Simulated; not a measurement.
# The cost of calculations on CH2F3InSi

CH2F3InSi (SMILES F[Si-]1(F)(F)[CH2][In+]1) has 8 atoms, and is taken here as neutral and with spin multiplicity 1. A run at the r²SCAN-D4/def2-SVP level (110 basis functions) finished in 2.3 s, on 2 threads of an Intel Xeon Platinum 8259CL (Cascade Lake). Every run below took under ten seconds.

Neighbour distances include: In–Si 2.99 Å, In–C 2.54 Å, Si–F 1.60 to 1.64 Å, Si–C 1.83 Å. Single points, run with an electronic-structure code. Hardware for each run: 2 threads of an Intel Xeon Platinum 8259CL (Cascade Lake).

| Method | Basis | Energy (hartree) | HOMO–LUMO gap (eV) | Wall time | Notes |
| --- | --- | --- | --- | --- | --- |
| r²SCAN-D4 | def2-SVP (110 functions) | −818.20121 | 3.53 | 2.3 s | no search from other starts; core potential |
| HF | STO-3G (58 functions) | −6301.18109 | – | 0.97 s |  |

No ratio is drawn from the two times, since the runs differ in settings.

The r²SCAN-D4/def2-SVP run was launched with `dft run input.yaml --threads 2 --pin off --max-ram 4350MiB --events-out events.jsonl --progress --plain --runs-dir runs`.

Each time is the wall time of a single run on a host shared with other jobs, which makes it rough. The times of the program are those of a development build of December 2026. Unless noted, its times include a search for a lower state from other starts. Results belong to these settings; their convergence is not shown here.
